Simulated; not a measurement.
# What r²SCAN and PBE0 cost for AlBNH4Cl

AlBNH4Cl (SMILES B[NH][AlH][Cl]) has 8 atoms, and is taken here as neutral and with spin multiplicity 3, which need not be its ground state. A run at the PBE0/def2-TZVPD level (199 basis functions) needed 41 s, on 2 threads of an Intel Xeon Platinum 8259CL (Cascade Lake).

Neighbour distances include: Al–Cl 2.10 Å, Al–N 1.80 Å, B–N 1.41 Å, Al–H 1.57 Å. Single point, computed with an electronic-structure code. Settings: def2-TZVPD (199 functions); unrestricted. PBE0 took 41 s on 2 threads of an Intel Xeon Platinum 8259CL (Cascade Lake). Result: energy −784.23186 hartree.

Another geometry was used too. Neighbour distances include: Al–Cl 2.02 Å, Al–N 1.81 Å, B–N 1.41 Å, Al–H 1.52 Å. Single point, computed with an electronic-structure code. Settings: def2-SVP (84 functions); unrestricted; no search from other starts. r²SCAN-D4 took 3.6 s on 2 threads of an Intel Xeon Platinum 8259CL (Cascade Lake). Result: energy −784.16386 hartree.

The PBE0/def2-TZVPD run was launched with `dft run input.yaml --threads 2 --pin off --max-ram 4350MiB --events-out events.jsonl --progress --plain --runs-dir runs`.

Times are wall-clock times, each measured once on a shared host, where other jobs can slow it. The times of the program are those of a development build of December 2026. Unless noted, its times include a search for a lower state from other starts. The results hold for the settings shown, and need not be converged.
